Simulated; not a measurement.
# How long does ωB97X take for C2H6IIn?

C2H6IIn has 10 atoms, and is taken here with a charge of −1 and with spin multiplicity 2. A run at the ωB97X/def2-mTZVP level (128 basis functions) finished in 41 s, on 4 threads of an AMD EPYC 7B13 (Zen 3).

Neighbour distances: In–I 2.71 Å, In–C 2.14 Å, C–H 1.09 Å. Single point, computed with an electronic-structure code. Settings: def2-mTZVP (128 functions); restricted open-shell; core potential. ωB97X took 41 s on 4 threads of an AMD EPYC 7B13 (Zen 3). Result: energy −567.70278 hartree.

Another geometry was used too. Neighbour distances: In–I 2.74 Å, In–C 2.09 to 2.16 Å, C–H 1.03 to 1.15 Å. The geometry need not be a minimum. Single point, run with an electronic-structure code. Settings: def2-TZVP (198 functions); unrestricted; core potential. wPBEh took 19 s on 4 threads of an AMD EPYC 7B13 (Zen 3). Result: energy −567.66032 hartree.

The ωB97X/def2-mTZVP run was launched with `dft run in.yaml --threads 4 --pin off --events-out ev --progress --plain --max-ram 10444MiB`.

Times are wall-clock times, each measured once on a host shared with other jobs, which makes it rough. The program was a development build of December 2026, and later builds may differ in speed. Unless noted, its times include a search for a lower state from other starts. The results hold for the settings shown, and need not be converged.
